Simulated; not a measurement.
CHFNaSe: results and run times by method

CHFNaSe (SMILES [F][Na][CH][Se]) has 5 atoms, and is taken here as neutral and with spin multiplicity 2. A run at the r²SCAN-D4/def2-SVP level (80 basis functions) needed 6.3 s, on 1 thread of an Arm Neoverse V2.

Neighbour distances: C–Se 1.70 Å, Na–F 1.77 Å, Na–C 2.63 Å, C–H 1.09 Å. Single points, computed with an electronic-structure code. Settings: unrestricted. Each one ran with 1 thread of an Arm Neoverse V2.

Method     Basis                    Energy (hartree)  Wall time  Notes
r²SCAN-D4  def2-SVP (80 functions)  −2701.77483       6.3 s      no search from other starts
HF         STO-3G (38 functions)    −2669.27360       1.8 s

No cost ratio is given, since the runs differ in settings. ⟨S²⟩ of the unrestricted determinant reaches 1.33, against 0.75 for a pure spin state.

The r²SCAN-D4/def2-SVP run was launched with:
    dft run input.yaml --threads 1 --pin off --max-ram 2610MiB --events-out events.jsonl --progress --plain --runs-dir runs

Times are wall-clock times, each measured once on a shared host, where other jobs can slow it. The times of the program are those of a development build of December 2026. Unless noted, its times include a search for a lower state from other starts. The results hold for the settings shown, and need not be converged.
